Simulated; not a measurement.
# Timings for CH2NO: BLYP and RPA@PBE0

CH2NO (SMILES C=N[O]) has 5 atoms, and is taken here as neutral and with spin multiplicity 4, which need not be its ground state. A run at the RPA@PBE0/def2-mTZVP level (68 basis functions) took 3.0 s, on 1 thread of an Arm Neoverse V2.

Neighbour distances: N–O 1.21 Å, C–N 1.25 Å, C–H 1.08 to 1.09 Å. Single points, computed with an electronic-structure code. Settings: restricted open-shell. Each run used 1 thread of an Arm Neoverse V2.

| Method | Basis | Energy (hartree) | Correlation energy (hartree) | Dipole (D) | Wall time | Notes |
| --- | --- | --- | --- | --- | --- | --- |
| BLYP-D3(BJ) | cc-pVDZ (52 functions) | −169.00432 | – | 1.25 | 1.4 s | also forces |
| RPA@PBE0 | def2-mTZVP (68 functions) | −168.97585 | −0.74049 | – | 3.0 s | no frozen orbitals; scalar-relativistic |

No cost ratio is given, since the runs differ in settings.

The RPA@PBE0/def2-mTZVP run was launched with `dft run molecule.yaml --threads 1 --pin off --max-ram 2610MiB --events-out events.jsonl --progress --plain --runs-dir runs`.

Times are wall-clock times, each measured once on a host shared with other jobs, which makes it rough. The times of the program are those of a development build of December 2026. Unless noted, its times include a search for a lower state from other starts. Results belong to these settings; their convergence is not shown here.
